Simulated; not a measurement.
# The cost of calculations on BGeH3F2

BGeH3F2 (SMILES [BH2][GeH]([F])[F]) has 7 atoms, and is taken here as neutral and with spin multiplicity 1. A run at the r²SCAN-D4/def2-SVP level (89 basis functions) finished in 1.6 s, on 2 threads of an AMD EPYC 7R43 (Zen 3). Every run below took under ten seconds.

Neighbour distances: Ge–F 1.76 to 1.77 Å, B–Ge 2.03 Å, Ge–H 1.51 Å, B–H 1.16 Å. Single points, run with an electronic-structure code. Each run used 2 threads of an AMD EPYC 7R43 (Zen 3).
- r²SCAN-D4 (def2-SVP, 89 functions; no search from other starts): 1.6 s; energy −2302.81625 hartree, HOMO–LUMO gap 3.84 eV
- HF (STO-3G, 36 functions): 0.22 s; energy −2273.93132 hartree

No ratio is drawn from the two times, since the runs differ in settings.

The r²SCAN-D4/def2-SVP run was launched with `dft run input.yaml --threads 2 --pin off --max-ram 4350MiB --events-out events.jsonl --progress --plain --runs-dir runs`.

Each time is the wall time of a single run on a host shared with other jobs, which makes it rough. The times of the program are those of a development build of December 2026. Unless noted, its times include a search for a lower state from other starts. Results belong to these settings; their convergence is not shown here.
